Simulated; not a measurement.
# How long does PBE0 take for C12H8BrI?

C12H8BrI has 22 atoms, and is taken here with a charge of +1 and with spin multiplicity 2. A run at the PBE0-D4/def2-SVP level (266 basis functions) finished in 13 s, on 4 threads of an AMD EPYC 9R45 (Zen 5). Every run below took under a minute.

Neighbour distances: C–I 2.12 Å, C–Br 1.90 Å, C–C 1.40 to 1.49 Å, C–H 1.10 Å. Single points, computed with an electronic-structure code. Settings: def2-SVP (266 functions); unrestricted; no search from other starts; core potential. Each one ran with 4 threads of an AMD EPYC 9R45 (Zen 5).

| Method | Energy (hartree) | Wall time | Notes |
| --- | --- | --- | --- |
| PBE-D4 | −3332.06848 | 4.9 s | started from an earlier run |
| PBE0-D4 | −3332.20397 | 13 s |  |

No cost ratio is given, since the runs differ in settings.

The PBE0-D4 run was launched with `dft run in.yaml --threads 4 --pin off --events-out ev --progress --plain --max-ram 6963MiB`.

Each time is the wall time of a single run on a host shared with other jobs, which makes it rough. The program was a development build of December 2026, and later builds may differ in speed. The results hold for the settings shown, and need not be converged.
